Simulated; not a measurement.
Timings for CH5BOSi: PBE, CCSD(T) and more

CH5BOSi has 9 atoms, and is taken here as neutral and with spin multiplicity 1. A run at the CCSD(T)/def2-TZVPP level (205 basis functions) needed 65 s, on 2 threads of an Arm Neoverse V2. Every run below took under five minutes.

Neighbour distances include: Si–C 1.90 Å, C–O 1.25 Å, B–O 1.70 Å, B–C 1.53 Å. Single points, run with an electronic-structure code. Settings: def2-TZVPP (205 functions). Each one ran with 2 threads of an Arm Neoverse V2.

Method     Energy (hartree)  Correlation energy (hartree)  HOMO–LUMO gap (eV)  Wall time  Notes
PBE-D4     −430.35791        –                             –                   2.1 s
r²SCAN-D4  −430.57380        –                             –                   4.4 s
B3LYP-D4   −430.72197        –                             –                   2.4 s
PBE0-D4    −430.39241        –                             5.38                2.7 s
ωB97M-V    −430.59909        –                             –                   9.0 s
CCSD(T)    −429.94606        −0.68496                      –                   65 s       8 frozen orbitals

At the same numerical settings on the same kind of machine, r²SCAN-D4 took about 2.1 times as long as PBE-D4, ωB97M-V about 4.3 times and CCSD(T) about 31 times.

The CCSD(T) run was launched with:
    dft run in.yaml --threads 2 --pin off --events-out ev --progress --plain --max-ram 4352MiB

Times are wall-clock times, each measured once on a host shared with other jobs, which makes it rough. The program was a development build of December 2026, and later builds may differ in speed. Unless noted, its times include a search for a lower state from other starts. Results belong to these settings; their convergence is not shown here.
